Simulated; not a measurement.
# Timings for CH8AsGaO: PBE, CCSD(T) and more

CH8AsGaO has 12 atoms, and is taken here as neutral and with spin multiplicity 1. A run at the CCSD(T)/def2-TZVPP level (270 basis functions) finished in 4.4 min, on 8 threads of an Arm Neoverse V2. Every run below took under five minutes.

Neighbour distances include: Ga–As 2.74 Å, Ga–O 1.81 Å, C–O 1.40 Å, As–H 1.51 Å. The geometry need not be a minimum. Single points, computed with an electronic-structure code. Each one ran with 8 threads of an Arm Neoverse V2.

| Method | Basis | Energy (hartree) | Correlation energy (hartree) | HOMO–LUMO gap (eV) | Wall time | Notes |
| --- | --- | --- | --- | --- | --- | --- |
| LDA | def2-TZVPP (270 functions) | −4271.62319 | – | – | 1.1 s |  |
| PBE-D4 | def2-TZVPP (270 functions) | −4278.13781 | – | – | 1.7 s |  |
| B97M-V | def2-TZVPP (270 functions) | −4278.10909 | – | – | 8.0 s |  |
| r²SCAN-D4 | def2-TZVPP (270 functions) | −4278.82601 | – | – | 3.3 s |  |
| HF | STO-3G (54 functions) | −4226.06524 | – | – | 0.20 s |  |
| B3LYP-D4 | def2-TZVPP (270 functions) | −4279.02693 | – | – | 2.5 s |  |
| PBE0-D4 | def2-TZVPP (270 functions) | −4278.25310 | – | 6.83 | 3.0 s |  |
| ωB97M-V | def2-TZVPP (270 functions) | −4278.60920 | – | – | 7.5 s |  |
| B2PLYP | def2-TZVPP (270 functions) | −4278.07539 | – | – | 4.7 s | 20 frozen orbitals |
| MP2 | def2-QZVPP (532 functions) | −4276.47293 | −1.50794 | – | 22 s | 20 frozen orbitals |
| RPA@PBE | def2-TZVPP (270 functions) | −4276.32585 | −1.53632 | – | 4.9 s | 20 frozen orbitals |
| CCSD(T) | def2-TZVPP (270 functions) | −4275.89012 | −1.01693 | – | 4.4 min | 20 frozen orbitals |

At the same numerical settings on the same kind of machine, B2PLYP/def2-TZVPP took about 2.7 times as long as PBE-D4/def2-TZVPP, RPA@PBE/def2-TZVPP about 2.9 times and CCSD(T)/def2-TZVPP about 150 times. No ratio to PBE-D4/def2-TZVPP is drawn for MP2/def2-QZVPP, since the runs differ in settings.

The CCSD(T)/def2-TZVPP run was launched with `dft run in.yaml --threads 8 --pin off --events-out ev --progress --plain --max-ram 19148MiB`.

Times are wall-clock times, each measured once on a host shared with other jobs, which makes it rough. The times of the program are those of a development build of December 2026. Unless noted, its times include a search for a lower state from other starts. The results hold for the settings shown, and need not be converged.
